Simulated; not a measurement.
# SrGeSe2 at 2 levels of theory: results, times and hardware

The system is a crystal of composition SrGeSe2. A run at the HSE06 level (4 atoms, 4×4×2 k mesh) needed 30 s, on 4 threads of an Arm Neoverse N1. Every run below took under a minute.

Cell: 4 atoms, space group P4/mmm, edges of 4.239, 4.239 and 6.026 Å, angles of 90°, 27.07 Å³ per atom. Single points with forces and stress, computed with an electronic-structure code. Settings: plane waves to 420 eV with PAW; no spin polarisation. Hardware for each run: 4 threads of an Arm Neoverse N1.
- PBE (4×4×4 mesh; also fields on a grid): 3.0 s; gap 0.70 eV, pressure 0.7 GPa
- HSE06 (4×4×2 mesh): 30 s; gap 1.08 eV, pressure 0.6 GPa

No ratio is drawn from the two times, since the runs differ in settings.

The HSE06 run was launched with `dft run input.yaml --threads 4 --pin off --max-ram 3686MiB --backend cpu --events-out ev --progress --plain --runs-dir out`.

Times are wall-clock times, each measured once on a host shared with other jobs, which makes it rough. The program was a development build of December 2026, and later builds may differ in speed. Gaps are read on the k mesh, which can miss the band edges. Results belong to these settings; their convergence is not shown here.
